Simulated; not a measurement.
# HfAl6 at 6 levels of theory: results, times and hardware

HfAl6 has 7 atoms, and is taken here as neutral and with spin multiplicity 1. A run at the CCSD(T)/def2-TZVP level (262 basis functions) needed 3.5 min, on 4 threads of an Arm Neoverse V1, building on an earlier run. Every run below took under five minutes.

Neighbour distances: Hf–Al 2.69 to 2.85 Å, Al–Al 2.54 to 2.91 Å. Single points, computed with an electronic-structure code. Settings: def2-TZVP (262 functions); no search from other starts; core potential; started from an earlier run. Hardware for each run: 4 threads of an Arm Neoverse V1.

| Method | Energy (hartree) | Correlation energy (hartree) | HOMO–LUMO gap (eV) | Dipole (D) | Wall time | Notes |
| --- | --- | --- | --- | --- | --- | --- |
| PBE-D4 | −1501.84553 | – | 0.36 | 2.63 | 7.5 s | also forces |
| r²SCAN-D4 | −1502.45104 | – | 0.48 | – | 14 s |  |
| BHLYP-D4 | −1502.42786 | – | 2.81 | – | 16 s |  |
| HSE06-D4 | −1501.87402 | – | 0.85 | – | 10 s |  |
| PBE0-D4 | −1501.90731 | – | 1.55 | – | 14 s |  |
| CCSD(T) | −1499.70288 | −0.88310 | – | – | 3.5 min | 30 frozen orbitals |

No ratio to PBE-D4 is drawn for the higher levels, since the runs differ in settings.

The CCSD(T) run was launched with `dft run in.yaml --threads 4 --pin off --events-out ev --progress --plain --max-ram 8704MiB`.

Times are wall-clock times, each measured once on a host shared with other jobs, which makes it rough. The times of the program are those of a development build of December 2026. Results belong to these settings; their convergence is not shown here.
